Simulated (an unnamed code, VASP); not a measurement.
# The cost of calculations on TaBiO4

The system is a periodic cell of composition TaBiO4. A run at the r²SCAN level (24 atoms, 4×2×5 k mesh) finished in 2.2 min in the unnamed code, on 1 thread of an Arm Neoverse V2.

Cell: 24 atoms, space group Pnna, edges of 5.662, 11.793 and 4.980 Å, angles of 90°, 13.86 Å³ per atom. Single points with forces and stress, run with the unnamed code. Settings: no spin polarisation.

| Method | Basis | k mesh | Gap (eV) | Pressure (GPa) | Largest force (eV/Å) | Wall time | Hardware | Notes |
| --- | --- | --- | --- | --- | --- | --- | --- | --- |
| PBE | PAW, 420 eV | 4×2×4 | 3.11 | 4.4 | 0.212 | 9.7 s | 4 threads, Intel Xeon 6975P-C (Granite Rapids) |  |
| r²SCAN | PAW, 500 eV | 4×2×5 | 3.53 | −0.7 | 0.206 | 2.2 min | 1 thread, Arm Neoverse V2 | also populations and field gradients |

No cost ratio is given, since the runs differ in hardware and settings.

Another cell: 24 atoms, space group Pnna, edges of 5.638, 11.773 and 4.961 Å, angles of 90°, 13.72 Å³ per atom. Single point with forces, stress and field gradients, computed with VASP 6.6.1. Settings: plane waves to 580 eV with PAW (Bi_d, O, Ta_pv); a 4×2×5 k mesh; no spin polarisation. r²SCAN result: gap 3.48 eV, pressure 0.3 GPa, largest force 0.301 eV/Å.

The r²SCAN (unnamed code) run was launched with `dft run input.yaml --threads 1 --pin off --max-ram 2560MiB --backend cpu --events-out ev --progress --plain --runs-dir out`.

Times are wall-clock times, each measured once on a shared host, where other jobs can slow it. The times of the unnamed code are those of a development build of December 2026. Gaps are read on the k mesh, which can miss the band edges. The results hold for the settings shown, and need not be converged.
